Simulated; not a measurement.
# InSi2H4 at 2 levels of theory: results, times and hardware

InSi2H4 has 7 atoms, and is taken here as neutral and with spin multiplicity 2. A run at the r²SCAN-D4/def2-SVP level (82 basis functions) took 2.1 s, on 1 thread of an AMD EPYC 9R45 (Zen 5). Every run below took under ten seconds.

Neighbour distances: In–Si 2.79 Å, Si–Si 2.31 Å, Si–H 1.47 to 1.48 Å. No bond of normal length joins InSi2H3 and H, which come within 2.25 Å. Single points, computed with an electronic-structure code. Settings: unrestricted. Each one ran with 1 thread of an AMD EPYC 9R45 (Zen 5).

| Method | Basis | Energy (hartree) | Wall time | Notes |
| --- | --- | --- | --- | --- |
| r²SCAN-D4 | def2-SVP (82 functions) | −771.26720 | 2.1 s | no search from other starts; core potential |
| HF | STO-3G (49 functions) | −6256.22347 | 2.6 s |  |

No ratio is drawn from the two times, since the runs differ in settings. ⟨S²⟩ of the unrestricted determinant reaches 0.94, against 0.75 for a pure spin state.

The r²SCAN-D4/def2-SVP run was launched with `dft run input.yaml --threads 1 --pin off --max-ram 2610MiB --events-out events.jsonl --progress --plain --runs-dir runs`.

Each time is the wall time of a single run on a host shared with other jobs, which makes it rough. The times of the program are those of a development build of December 2026. Unless noted, its times include a search for a lower state from other starts. The results hold for the settings shown, and need not be converged.
